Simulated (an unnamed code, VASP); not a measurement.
Li2HgSiTe4 at 3 levels of theory: results, times and hardware

The system is a crystal of composition Li2HgSiTe4. A run at the r²SCAN level (8 atoms, 6×6×6 k mesh) took 48 s in the unnamed code, on 2 threads of an Arm Neoverse V1.

Cell: 8 atoms, space group I-4, edges of 7.560 Å, angles of 129.8°, 129.8° and 73.8°, 31.14 Å³ per atom. Single points with forces and stress, run with the unnamed code. Settings: a 6×6×6 k mesh; no spin polarisation. Each run used 2 threads of an Arm Neoverse V1.

Method  Basis        Gap (eV)  Pressure (GPa)  Largest force (eV/Å)  Wall time  Notes
PBE     PAW, 420 eV  1.67      0.8             0.157                 33 s       also bands on a path
r²SCAN  PAW, 500 eV  2.00      0.0             0.003                 48 s

No ratio is drawn from the two times, since the runs differ in settings.

Starting cell: 8 atoms, space group I-4, edges of 7.482 Å, angles of 129.8°, 129.8° and 73.8°, 30.18 Å³ per atom. Relaxation of cell and atoms, computed with VASP 6.6.1. Settings: plane waves to 830 eV with PAW (Hg, Li_sv, Si, Te); a 6×6×6 k mesh; no spin polarisation; r²SCAN+rVV10. Result: relaxed volume 30.52 Å³/atom, gap 1.95 eV.

r²SCAN+rVV10 includes a first relaxation with PBE.

The r²SCAN run was launched with:
    dft run input.yaml --threads 2 --pin off --max-ram 3686MiB --backend cpu --events-out ev --progress --plain --runs-dir out

Each time is the wall time of a single run on a host shared with other jobs, which makes it rough. The times of the unnamed code are those of a development build of December 2026. Gaps are read on the k mesh, which can miss the band edges. The results hold for the settings shown, and need not be converged.
